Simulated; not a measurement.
# The cost of calculations on NbAu2

The system is a crystal of composition NbAu2. A relaxation of cell and atoms at the r²SCAN level (6 atoms, 4×4×4 k mesh) needed 30 s, on 1 thread of a virtual AMD Turin (Zen 5). Every run below took under a minute.

Starting cell: 6 atoms, space group Fd-3m, edges of 5.243 Å, angles of 60°, 16.98 Å³ per atom. Relaxations of cell and atoms, run with an electronic-structure code. Settings: a 4×4×4 k mesh; no spin polarisation.
- PBE (plane waves to 420 eV with PAW): 37 s on 1 thread of an Intel Xeon Platinum 8259CL (Cascade Lake); relaxed volume 18.40 Å³/atom, no gap
- r²SCAN (plane waves to 500 eV with PAW): 30 s on 1 thread of a virtual AMD Turin (Zen 5); relaxed volume 18.08 Å³/atom, no gap

No cost ratio is given, since the runs differ in hardware and settings.

The r²SCAN run was launched with `dft run input.yaml --threads 1 --pin off --max-ram 3072MiB --backend cpu --events-out ev --progress --plain --runs-dir out`.

Times are wall-clock times, each measured once on a host shared with other jobs, which makes it rough. The times of the program are those of a development build of December 2026. The results hold for the settings shown, and need not be converged.
